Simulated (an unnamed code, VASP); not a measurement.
# What r²SCAN cost for MgIn2N2

The system is a crystal of composition MgIn2N2. A relaxation of cell and atoms at the r²SCAN+rVV10 level (10 atoms, 12×12×2 k mesh) finished in 2.4 h in VASP, with 1 MPI rank on an Intel Xeon.

Starting cell: 10 atoms, space group P6_3/mmc, edges of 3.294, 3.294 and 15.333 Å, angles of 90°, 90° and 120°, 14.41 Å³ per atom. Relaxation of cell and atoms, computed with VASP 6.6.1. Settings: plane waves to 660 eV with PAW (In_d, Mg, N); a 12×12×2 k mesh; no spin polarisation. r²SCAN+rVV10 took 2.4 h with 1 MPI rank on an Intel Xeon. Result: relaxed volume 14.43 Å³/atom, gap 0.65 eV.

The time of r²SCAN+rVV10 includes a first relaxation with PBE, which took 30 min.

Starting cell: 10 atoms, space group P6_3/mmc, edges of 3.438, 3.438 and 14.678 Å, angles of 90°, 90° and 120°, 15.02 Å³ per atom. Relaxation of cell and atoms, run with the unnamed code. Settings: plane waves to 420 eV with PAW; a 9×9×2 k mesh; no spin polarisation; PBEsol. Result: relaxed volume 14.41 Å³/atom, gap 0.28 eV.

Each step of the r²SCAN+rVV10 run was launched with `mpirun -np 1 vasp_std > vasp.out`.

Times are wall-clock times, each measured once on a shared host, where other jobs can slow it. Gaps are read on the k mesh, which can miss the band edges. The results hold for the settings shown, and need not be converged.
